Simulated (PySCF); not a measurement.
# Timings for C6H8NO: BLYP and PBE0

C6H8NO (SMILES [O-]CCn1cccc1) has 16 atoms, and is taken here with a charge of −1 and with spin multiplicity 1. An NMR calculation at the PBE0/pcSseg-1 level (176 basis functions) finished in 19 s in PySCF, on 1 thread of an Arm Neoverse V2. Every run below took under a minute.

Neighbour distances: C–O 1.29 Å, C–N 1.35 to 1.43 Å, C–C 1.38 to 1.61 Å, C–H 1.07 to 1.15 Å. NMR calculations, computed with PySCF 2.14.0 (with in-house routines). Settings: density fitting. Each one ran with 1 thread of an Arm Neoverse V2.
- BLYP (aug-cc-pVDZ, 256 functions; continuum solvent, methanol): 27 s; mean C shielding 91.2 ppm, mean H shielding 26.01 ppm, HOMO–LUMO gap 3.44 eV
- PBE0 (pcSseg-1, 176 functions; continuum solvent, dimethylsulfoxide; also field gradients): 19 s; mean C shielding 82.2 ppm, mean H shielding 26.10 ppm, HOMO–LUMO gap 5.85 eV

No cost ratio is given, since the runs differ in settings.

Times are wall-clock times, each measured once on a shared host, where other jobs can slow it. The results hold for the settings shown, and need not be converged.
